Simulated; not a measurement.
# Timings for C2H3BeNaO: HF and r²SCAN

C2H3BeNaO has 8 atoms, and is taken here as neutral and with spin multiplicity 1. A run at the r²SCAN-D4/def2-SVP level (81 basis functions) took 1.7 s, on 2 threads of an Arm Neoverse V1. Every run below took under ten seconds.

Neighbour distances include: Na–O 2.31 Å, Na–C 2.22 to 2.57 Å, Na–Be 2.91 Å, C–O 1.37 Å. Single points, run with an electronic-structure code. Each one ran with 2 threads of an Arm Neoverse V1.

| Method | Basis | Energy (hartree) | Wall time | Notes |
| --- | --- | --- | --- | --- |
| r²SCAN-D4 | def2-SVP (81 functions) | −329.94543 | 1.7 s | no search from other starts |
| HF | STO-3G (32 functions) | −324.69612 | 0.22 s |  |

No cost ratio is given, since the runs differ in settings.

The r²SCAN-D4/def2-SVP run was launched with `dft run input.yaml --threads 2 --pin off --max-ram 4350MiB --events-out events.jsonl --progress --plain --runs-dir runs`.

Each time is the wall time of a single run on a shared host, where other jobs can slow it. The times of the program are those of a development build of December 2026. Unless noted, its times include a search for a lower state from other starts. Results belong to these settings; their convergence is not shown here.
